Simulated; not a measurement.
# Ag2O at 11 levels of theory: results, times and hardware

Ag2O has 3 atoms, and is taken here as neutral and with spin multiplicity 1. A run at the CCSD(T)/def2-TZVPP level (143 basis functions) finished in 17 s, on 4 threads of an Arm Neoverse V1, building on an earlier run. Every run below took under a minute.

Neighbour distances: Ag–Ag 3.02 Å, Ag–O 2.00 Å. Single points, computed with an electronic-structure code. Settings: no search from other starts. Each one ran with 4 threads of an Arm Neoverse V1.

| Method | Basis | Energy (hartree) | Correlation energy (hartree) | HOMO–LUMO gap (eV) | Wall time | Notes |
| --- | --- | --- | --- | --- | --- | --- |
| PBE-D4 | def2-TZVP (111 functions) | −369.14686 | – | 1.27 | 0.75 s | core potential; started from an earlier run |
| revPBE-D4 | def2-TZVP (111 functions) | −369.29451 | – | 1.29 | 0.80 s | core potential; started from an earlier run |
| r²SCAN-D4 | def2-TZVP (111 functions) | −369.24886 | – | 1.64 | 1.8 s | core potential; started from an earlier run |
| HF | STO-3G (59 functions) | −10366.87267 | – | 9.34 | 0.50 s |  |
| BHLYP-D4 | def2-TZVP (111 functions) | −368.93677 | – | 5.31 | 1.1 s | core potential; started from an earlier run |
| r²SCANh-D4 | def2-TZVP (111 functions) | −369.20476 | – | 2.46 | 1.9 s | core potential; started from an earlier run |
| ωB97X-V | def2-TZVP (111 functions) | −369.08703 | – | 7.48 | 2.8 s | core potential; started from an earlier run |
| B2PLYP | def2-TZVP (111 functions) | −368.85467 | – | – | 1.7 s | 1 frozen orbital; core potential; started from an earlier run |
| MP2 | def2-TZVP (111 functions) | −368.27730 | −1.24278 | – | 0.80 s | 1 frozen orbital; core potential; started from an earlier run |
| RPA@PBE | def2-TZVP (111 functions) | −368.61065 | −1.64524 | – | 1.6 s | 1 frozen orbital; core potential; started from an earlier run |
| CCSD(T) | def2-TZVPP (143 functions) | −368.63450 | −1.59552 | – | 17 s | 1 frozen orbital; core potential; started from an earlier run |

No ratio to PBE-D4/def2-TZVP is drawn for the higher levels, because of different settings or a start from an earlier run.

The CCSD(T)/def2-TZVPP run was launched with `dft run in.yaml --threads 4 --pin off --events-out ev --progress --plain --max-ram 3916MiB`.

Times are wall-clock times, each measured once on a host shared with other jobs, which makes it rough. The program was a development build of December 2026, and later builds may differ in speed. Results belong to these settings; their convergence is not shown here.
